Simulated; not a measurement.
# CH6GeO at 2 levels of theory: results, times and hardware

CH6GeO (SMILES O[CH2][GeH3]) has 9 atoms, and is taken here as neutral and with spin multiplicity 3, which need not be its ground state. A run at the ωB97X-V/aug-cc-pVTZ level (289 basis functions) took 57 s, on 2 threads of an AMD EPYC 9R45 (Zen 5). Every run below took under a minute.

Neighbour distances include: Ge–C 1.97 Å, C–O 1.41 Å, Ge–H 1.54 Å, O–H 0.96 Å. Single points with forces, computed with an electronic-structure code. Each run used 2 threads of an AMD EPYC 9R45 (Zen 5).

| Method | Basis | Energy (hartree) | Dipole (D) | Wall time | Notes |
| --- | --- | --- | --- | --- | --- |
| CAM-B3LYP | x2c-TZVPPall (194 functions) | −2215.66693 | 2.79 | 20 s | restricted open-shell |
| ωB97X-V | aug-cc-pVTZ (289 functions) | −2210.74867 | 5.26 | 57 s | unrestricted; scalar-relativistic |

No ratio is drawn from the two times, since the runs differ in settings.

The ωB97X-V/aug-cc-pVTZ run was launched with `dft run in.yaml --threads 2 --pin off --events-out ev --progress --plain --max-ram 4352MiB`.

Each time is the wall time of a single run on a host shared with other jobs, which makes it rough. The times of the program are those of a development build of December 2026. Unless noted, its times include a search for a lower state from other starts. Results belong to these settings; their convergence is not shown here.
